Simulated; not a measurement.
# How long does r²SCAN take for BSiH5SF?

BSiH5SF has 9 atoms, and is taken here as neutral and with spin multiplicity 2. A run at the r²SCAN-D4/def2-SVP level (89 basis functions) needed 1.3 s, on 2 threads of an Intel Xeon 6975P-C (Granite Rapids). Every run below took under ten seconds.

Neighbour distances include: Si–S 2.14 Å, B–Si 2.12 Å, B–F 1.37 Å, S–H 1.33 Å. Single points, computed with an electronic-structure code. Settings: unrestricted. Hardware for each run: 2 threads of an Intel Xeon 6975P-C (Granite Rapids).

| Method | Basis | Energy (hartree) | Wall time | Notes |
| --- | --- | --- | --- | --- |
| r²SCAN-D4 | def2-SVP (89 functions) | −814.95839 | 1.3 s | no search from other starts |
| HF | STO-3G (33 functions) | −804.08199 | 0.16 s |  |

No ratio is drawn from the two times, since the runs differ in settings.

The r²SCAN-D4/def2-SVP run was launched with `dft run input.yaml --threads 2 --pin off --max-ram 4350MiB --events-out events.jsonl --progress --plain --runs-dir runs`.

Times are wall-clock times, each measured once on a shared host, where other jobs can slow it. The program was a development build of December 2026, and later builds may differ in speed. Unless noted, its times include a search for a lower state from other starts. The results hold for the settings shown, and need not be converged.
